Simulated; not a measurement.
# Timings for CH4FIOSi: PBE, CCSD(T) and more

CH4FIOSi (SMILES O[SiH](I)CF) has 9 atoms, and is taken here as neutral and with spin multiplicity 1. A run at the CCSD(T)/def2-TZVPP level (241 basis functions) took 3.3 min, on 4 threads of an Arm Neoverse V2. Every run below took under five minutes.

Neighbour distances include: Si–I 2.45 Å, Si–O 1.63 Å, Si–C 1.89 Å, C–F 1.39 Å. Single points, computed with an electronic-structure code. Settings: core potential. Each run used 4 threads of an Arm Neoverse V2.

| Method | Basis | Energy (hartree) | Correlation energy (hartree) | HOMO–LUMO gap (eV) | Dipole (D) | Wall time | Notes |
| --- | --- | --- | --- | --- | --- | --- | --- |
| PBE-D4 | def2-TZVPP (241 functions) | −802.58741 | – | 5.44 | 1.37 | 2.6 s | also forces |
| r²SCAN-D4 | def2-TZVPP (241 functions) | −802.96248 | – | 6.08 | 1.40 | 4.0 s | also forces |
| PBE0-D4 | def2-TZVPP (241 functions) | −802.64616 | – | 7.51 | – | 2.7 s |  |
| ωB97M-V | def2-TZVPP (241 functions) | −802.86731 | – | 11.49 | 1.40 | 10 s | also forces |
| ωB97X-V | def2-TZVPP (241 functions) | −802.84332 | – | 11.86 | – | 7.0 s |  |
| B2PLYP | def2-TZVPP (241 functions) | −802.54688 | – | – | – | 4.7 s | 12 frozen orbitals |
| MP2 | def2-QZVPP (443 functions) | −801.81762 | −1.51037 | – | – | 16 s | 12 frozen orbitals |
| CCSD(T) | def2-TZVPP (241 functions) | −801.59237 | −1.30543 | – | – | 3.3 min | 12 frozen orbitals |

On like hardware and at like settings, r²SCAN-D4/def2-TZVPP took about 1.5 times as long as PBE-D4/def2-TZVPP, and ωB97M-V/def2-TZVPP about 3.9 times. No ratio to PBE-D4/def2-TZVPP is drawn for the other higher levels, since the runs differ in settings.

The CCSD(T)/def2-TZVPP run was launched with `dft run in.yaml --threads 4 --pin off --events-out ev --progress --plain --max-ram 10444MiB`.

Times are wall-clock times, each measured once on a shared host, where other jobs can slow it. The program was a development build of December 2026, and later builds may differ in speed. Unless noted, its times include a search for a lower state from other starts. Results belong to these settings; their convergence is not shown here.
